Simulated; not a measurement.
# What PBE and HSE06 cost for W24S47O

The system is a supercell of composition W24S47O with a charge of +1 per cell. A run at the HSE06 level (72 atoms, 1×1×1 shifted k mesh) took 69 s, on one NVIDIA H100 GPU and 4 threads of an AMD EPYC 7R13 (Zen 3), building on an earlier run.

Cell: 72 atoms, edges of 10.833, 10.833 and 12.165 Å, angles of 90°, 90° and 120°, 17.17 Å³ per atom. Single points with forces, computed with an electronic-structure code. Settings: spin-polarised; total moment held. Hardware for each run: one NVIDIA H100 GPU and 4 threads of an AMD EPYC 7R13 (Zen 3).

| Method | Basis | k mesh | Gap (eV) | Largest force (eV/Å) | Net moment (μB) | Wall time | Notes |
| --- | --- | --- | --- | --- | --- | --- | --- |
| PBE | PAW (an earlier set), 420 eV | 2×2×2 shifted | none | 0.078 | 1.00 | 23 s | started from an earlier run; also populations, field gradients and analysis of states |
| r²SCAN | PAW (an earlier set), 500 eV | 2×2×2 shifted | none | 0.361 | 1.00 | 22 s |  |
| HSE06 | PAW (an earlier set), 420 eV | 1×1×1 shifted | 0.26 | 0.626 | 1.00 | 69 s | started from an earlier run; also populations, field gradients and analysis of states |

No ratio to PBE is drawn for r²SCAN or HSE06, since the runs differ in settings. At one k point in this cell, the results of HSE06 may be off.

Each time is the wall time of a single run on a host shared with other jobs, which makes it rough. Other jobs may have used the GPU too. The times of the program are those of a development build of December 2026. With spin, its times can include a search for a lower state. Gaps lie between the cell's highest filled and lowest empty level on the k mesh. Results belong to these settings; their convergence is not shown here.
